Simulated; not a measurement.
# What PBE and MP2 cost for GeTe4

GeTe4 has 5 atoms, and is taken here as neutral and with spin multiplicity 3, which need not be its ground state. A run at the MP2/def2-TZVP level (248 basis functions) needed 30 s, on 4 threads of an Arm Neoverse V1, building on an earlier run. Every run below took under a minute.

Neighbour distances: Te–Te 2.66 to 2.73 Å, Ge–Te 2.69 to 2.84 Å. Single points, run with an electronic-structure code. Settings: def2-TZVP (248 functions); unrestricted; no search from other starts; core potential; started from an earlier run. Each one ran with 4 threads of an Arm Neoverse V1.
- PBE-D4: 9.0 s; energy −3148.93364 hartree
- r²SCAN-D4: 21 s; energy −3149.65656 hartree
- BHLYP-D4: 22 s; energy −3148.99927 hartree
- PBE0-D4: 19 s; energy −3149.03597 hartree
- MP2 (25 frozen orbitals): 30 s; energy −3145.54146 hartree, correlation energy −2.05753 hartree

No ratio to PBE-D4 is drawn for the higher levels, because of a start from an earlier run.

The MP2 run was launched with `dft run in.yaml --threads 4 --pin off --events-out ev --progress --plain --max-ram 4787MiB`.

Times are wall-clock times, each measured once on a shared host, where other jobs can slow it. The program was a development build of December 2026, and later builds may differ in speed. Results belong to these settings; their convergence is not shown here.
